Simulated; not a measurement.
# The cost of calculations on Li3N2

Li3N2 has 5 atoms, and is taken here with a charge of −1 and with spin multiplicity 5, which need not be its ground state. A run at the CCSD(T)/def2-TZVPPD level (140 basis functions) finished in 41 s, on 4 threads of an Arm Neoverse V2, building on an earlier run.

Neighbour distances: N–N 1.25 Å, Li–N 1.77 to 1.99 Å, Li–Li 2.95 Å. Single points, computed with an electronic-structure code. Settings: unrestricted; no search from other starts. Hardware for each run: 4 threads of an Arm Neoverse V2.

| Method | Basis | Energy (hartree) | Correlation energy (hartree) | Wall time | Notes |
| --- | --- | --- | --- | --- | --- |
| PBE-D4 | def2-TZVPD (125 functions) | −131.93284 | – | 1.7 s | started from an earlier run |
| r²SCAN-D4 | def2-TZVPD (125 functions) | −132.04579 | – | 3.3 s | started from an earlier run |
| HF | STO-3G (25 functions) | −129.46595 | – | 0.10 s |  |
| B3LYP-D4 | def2-TZVPD (125 functions) | −132.13931 | – | 1.8 s | started from an earlier run |
| HSE06-D4 | def2-TZVPD (125 functions) | −131.92474 | – | 1.7 s | started from an earlier run |
| r²SCANh-D4 | def2-TZVPD (125 functions) | −132.03453 | – | 3.4 s | started from an earlier run |
| MP2 | def2-TZVPD (125 functions) | −131.79837 | −0.49974 | 0.75 s | 2 frozen orbitals; started from an earlier run |
| RPA@PBE | def2-TZVPD (125 functions) | −132.13380 | −0.87612 | 2.4 s | 2 frozen orbitals; started from an earlier run |
| CCSD(T) | def2-TZVPPD (140 functions) | −131.84458 | −0.54515 | 41 s | 2 frozen orbitals; started from an earlier run |

No ratio to PBE-D4/def2-TZVPD is drawn for the higher levels, because of different settings or a start from an earlier run. The highest filled level lies above zero in at least one run, where the extra charge is then held only by the finite basis.

The CCSD(T)/def2-TZVPPD run was launched with `dft run in.yaml --threads 4 --pin off --events-out ev --progress --plain --max-ram 3916MiB`.

Times are wall-clock times, each measured once on a shared host, where other jobs can slow it. The times of the program are those of a development build of December 2026. The results hold for the settings shown, and need not be converged.
